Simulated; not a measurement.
# How long does PBE0 take for N2H4O?

N2H4O (SMILES NNO) has 7 atoms, and is taken here as neutral and with spin multiplicity 3, which need not be its ground state. A run at the PBE0/def2-TZVPD level (150 basis functions) needed 12 s, on 1 thread of an Arm Neoverse V2.

Neighbour distances: N–O 1.42 Å, N–N 1.38 Å, O–H 0.96 Å, N–H 1.02 Å. Single point, computed with an electronic-structure code. Settings: def2-TZVPD (150 functions); unrestricted. PBE0 took 12 s on 1 thread of an Arm Neoverse V2. Result: energy −186.69811 hartree.

Another geometry was used too. Neighbour distances: N–O 1.46 Å, N–N 1.38 Å, O–H 0.96 Å, N–H 1.02 Å. Single point, run with an electronic-structure code. Settings: def2-SVP (62 functions); unrestricted; no search from other starts. r²SCAN-D4 took 3.0 s on 1 thread of an Arm Neoverse V2. Result: energy −186.56573 hartree.

The PBE0/def2-TZVPD run was launched with `dft run input.yaml --threads 1 --pin off --max-ram 2610MiB --events-out events.jsonl --progress --plain --runs-dir runs`.

Each time is the wall time of a single run on a shared host, where other jobs can slow it. The times of the program are those of a development build of December 2026. Unless noted, its times include a search for a lower state from other starts. Results belong to these settings; their convergence is not shown here.
